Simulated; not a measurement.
The cost of calculations on PdAg2S2

The system is a crystal of composition PdAg2S2. A run at the r²SCAN level (5 atoms, 10×10×10 k mesh) took 50 s, on 1 thread of an Intel Xeon Platinum 8488C (Sapphire Rapids). Every run below took under five minutes.

Cell: 5 atoms, space group Immm, edges of 5.476 Å, angles of 143.8°, 102.7° and 88.5°, 18.27 Å³ per atom. Single points with forces and stress, run with an electronic-structure code. Settings: a 10×10×10 k mesh; no spin polarisation. Each run used 1 thread of an Intel Xeon Platinum 8488C (Sapphire Rapids).

Method  Basis        Gap (eV)  Pressure (GPa)  Largest force (eV/Å)  Wall time  Notes
PBE     PAW, 420 eV  none      0.0             0.006                 1.8 min    also bands on a path, DOS, Bader charges, populations and fields on a grid
r²SCAN  PAW, 500 eV  none      −1.6            0.162                 50 s

No cost ratio is given, since the runs differ in settings.

The r²SCAN run was launched with:
    dft run input.yaml --threads 1 --pin off --max-ram 2560MiB --backend cpu --events-out ev --progress --plain --runs-dir out

Each time is the wall time of a single run on a shared host, where other jobs can slow it. The program was a development build of December 2026, and later builds may differ in speed. Results belong to these settings; their convergence is not shown here.
